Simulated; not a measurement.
# Timings for LiZn63S64: PBE, HSE06 and more

The system is a supercell of composition LiZn63S64. A run at the HSE06 level (128 atoms, 1×1×1 shifted k mesh) took 5.8 min, on one NVIDIA H100 GPU and 4 threads of an AMD EPYC 7R13 (Zen 3), building on an earlier run. Every run below took under ten minutes.

Cell: 128 atoms, edges of 15.397 Å, angles of 60°, 20.16 Å³ per atom. Single points with forces, run with an electronic-structure code. Settings: spin-polarised; total moment held. Hardware for each run: one NVIDIA H100 GPU and 4 threads of an AMD EPYC 7R13 (Zen 3).

| Method | Basis | k mesh | Gap (eV) | Largest force (eV/Å) | Net moment (μB) | Wall time | Notes |
| --- | --- | --- | --- | --- | --- | --- | --- |
| PBE | PAW (an earlier set), 420 eV | 2×2×2 shifted | none | 0.052 | 1.00 | 1.7 min | started from an earlier run; also populations, field gradients and analysis of states |
| r²SCAN | PAW (an earlier set), 500 eV | 1×1×1 shifted | none | 0.161 | 1.00 | 24 s |  |
| HSE06 | PAW (an earlier set), 420 eV | 1×1×1 shifted | – | 0.061 | – | 5.8 min | started from an earlier run; also populations, field gradients and analysis of states |

No ratio to PBE is drawn for r²SCAN or HSE06, since the runs differ in settings. At one k point in this cell, the results of HSE06 may be off.

Each time is the wall time of a single run on a host shared with other jobs, which makes it rough. Other jobs may have used the GPU too. The times of the program are those of a development build of December 2026. With spin, its times can include a search for a lower state. The 1×1×1 mesh is coarse, and a denser one would cost more. Results belong to these settings; their convergence is not shown here.
